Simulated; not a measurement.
# Timings for CuGePHF: HF and r²SCAN

CuGePHF has 5 atoms, and is taken here with a charge of +1 and with spin multiplicity 2. A run at the r²SCAN-D4/def2-SVP level (100 basis functions) needed 2.6 s, on 2 threads of an Intel Xeon 6975P-C (Granite Rapids). Every run below took under a minute.

Neighbour distances include: Ge–P 2.27 Å, Cu–P 2.45 Å, Ge–F 2.18 Å, P–F 1.83 Å. Single points, computed with an electronic-structure code. Settings: unrestricted. Each one ran with 2 threads of an Intel Xeon 6975P-C (Granite Rapids).

| Method | Basis | Energy (hartree) | Wall time | Notes |
| --- | --- | --- | --- | --- |
| r²SCAN-D4 | def2-SVP (100 functions) | −4158.21248 | 2.6 s | no search from other starts |
| HF | STO-3G (51 functions) | −4107.53047 | 29 s |  |

No cost ratio is given, since the runs differ in settings. ⟨S²⟩ of the unrestricted determinant reaches 2.20, against 0.75 for a pure spin state.

The r²SCAN-D4/def2-SVP run was launched with `dft run input.yaml --threads 2 --pin off --max-ram 4350MiB --events-out events.jsonl --progress --plain --runs-dir runs`.

Times are wall-clock times, each measured once on a host shared with other jobs, which makes it rough. The times of the program are those of a development build of December 2026. Unless noted, its times include a search for a lower state from other starts. Results belong to these settings; their convergence is not shown here.
